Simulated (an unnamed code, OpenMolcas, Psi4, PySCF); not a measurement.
# The cost of calculations on CH4OSi

CH4OSi (SMILES CO[SiH]) has 7 atoms, and is taken here as neutral and with spin multiplicity 1. A run at the CCSD(T)/aug-cc-pVDZ level (109 basis functions) took 30 s in the unnamed code, on 1 thread of an Arm Neoverse V2.

Neighbour distances: Si–O 1.64 Å, C–O 1.41 Å, Si–H 1.55 Å, C–H 1.09 to 1.10 Å. Single points, computed with the unnamed code. Settings: aug-cc-pVDZ (109 functions). Hardware for each run: 1 thread of an Arm Neoverse V2.

| Method | Energy (hartree) | Correlation energy (hartree) | HOMO–LUMO gap (eV) | Wall time | Notes |
| --- | --- | --- | --- | --- | --- |
| BLYP | −405.17271 | – | 2.64 | 9.9 s |  |
| SVWN5 | −403.12538 | – | 2.50 | 6.6 s |  |
| r²SCAN | −405.11321 | – | 2.95 | 17 s |  |
| HF | −403.97843 | – | 9.66 | 4.5 s |  |
| B3LYP | −405.23331 | – | 4.16 | 9.6 s |  |
| HSE06 | −404.94197 | – | 3.74 | 9.6 s |  |
| PBE0 | −404.95420 | – | 4.51 | 9.3 s |  |
| B2PLYP | −404.97857 | – | – | 15 s | 7 frozen orbitals |
| MP2 | −404.41575 | −0.43733 | – | 5.1 s | 7 frozen orbitals |
| RPA@PBE0 | −404.62024 | −0.65932 | – | 17 s | 7 frozen orbitals |
| CCSD(T) | −404.46826 | −0.48983 | – | 30 s | 7 frozen orbitals |

On like hardware and at like settings, B2PLYP took about 1.5 times as long as BLYP, MP2 about 0.52 times and RPA@PBE0 about 1.8 times. A ratio under one can come from fewer iterations or a quieter host. No ratio to BLYP is drawn for CCSD(T), since the runs differ in settings. MP2 gives 89 % of the correlation energy of CCSD(T).

The geometry is the same as above. Single points, run with Psi4 1.11. Settings: aug-cc-pVDZ (109 functions).

| Method | Energy (hartree) | Correlation energy (hartree) | HOMO–LUMO gap (eV) | Dipole (D) | Hardware | Notes |
| --- | --- | --- | --- | --- | --- | --- |
| PBE | −404.92107 | – | 2.61 | 1.72 | 1 thread, AMD EPYC 7571 | also forces |
| M06-L | −405.18544 | – | 3.12 | 1.70 | 1 thread, Intel Xeon 6975P-C (Granite Rapids) |  |
| HF | −403.97843 | – | 9.66 | 1.75 | 1 thread, Intel Xeon 6975P-C (Granite Rapids) |  |
| PBE0 | −404.95420 | – | 4.51 | 1.71 | 1 thread, Intel Xeon 6975P-C (Granite Rapids) |  |
| DSD-PBEP86 | −404.70087 | – | – | – | 1 thread, AMD EPYC 7R43 (Zen 3) | 7 frozen orbitals; density fitting for correlation |
| MP2 | −404.41575 | −0.43733 | – | – | 1 thread, Intel Xeon 6975P-C (Granite Rapids) | 7 frozen orbitals |
| MP3 | −404.44220 | −0.46377 | – | – | 1 thread, AMD EPYC 7R43 (Zen 3) | 7 frozen orbitals |
| CCSD(T) | −404.46826 | −0.48983 | – | – | 1 thread, Intel Xeon 6975P-C (Granite Rapids) | 7 frozen orbitals |

MP2 gives 89 % of the correlation energy of CCSD(T).

The geometry is the same as above. Single points, run with PySCF 2.14.0. Each run used 1 thread of an Intel Xeon at 2.7 GHz.

| Method | Basis | Energy (hartree) | Correlation energy (hartree) | HOMO–LUMO gap (eV) | Dipole (D) | Notes |
| --- | --- | --- | --- | --- | --- | --- |
| PBE | aug-cc-pVDZ (109 functions) | −404.92107 | – | 2.61 | 1.72 |  |
| r²SCAN | aug-cc-pVDZ (109 functions) | −405.11321 | – | 2.95 | 1.80 |  |
| PBE0 | aug-cc-pVDZ (109 functions) | −404.95420 | – | 4.51 | 1.71 |  |
| B2PLYP | aug-cc-pVDZ (109 functions) | −404.97857 | – | – | – | 7 frozen orbitals |
| MP2 | 6-31+G* (66 functions) | −404.33235 | −0.38238 | – | – | 7 frozen orbitals; also forces |
| CCSD(T) | aug-cc-pVDZ (109 functions) | −404.46826 | −0.48983 | – | – | 7 frozen orbitals |

The geometry is the same as above. Single points, computed with OpenMolcas 26.06. Settings: aug-cc-pVDZ (109 functions). Each run used 1 thread of an Arm Neoverse V1.

| Method | Energy (hartree) | Correlation energy (hartree) | HOMO–LUMO gap (eV) | Dipole (D) | Notes |
| --- | --- | --- | --- | --- | --- |
| PBE | −404.92107 | – | 2.61 | 1.72 | also forces |
| r²SCAN | −405.11322 | – | 2.95 | 1.80 | also forces |
| HF | −403.97843 | – | 9.66 | 1.75 | also forces |
| B3LYP | −405.23331 | – | 4.16 | 1.62 | also forces |
| B2PLYP | −404.97857 | – | – | – | 7 frozen orbitals |
| MP2 | −404.41575 | −0.43733 | – | – | 7 frozen orbitals |
| CCSD(T) | −404.46826 | −0.48983 | – | – | 7 frozen orbitals; Cholesky decomposition |

The CCSD(T)/aug-cc-pVDZ (unnamed code) run was launched with `dft run run.yaml --threads 1 --pin off --max-ram 3480MiB --events-out events.jsonl --progress --plain --runs-dir runs`.

Each time is the wall time of a single run on a host shared with other jobs, which makes it rough. The unnamed code was a development build of December 2026, and later builds may differ in speed. Unless noted, its times include a search for a lower state from other starts. Results belong to these settings; their convergence is not shown here.
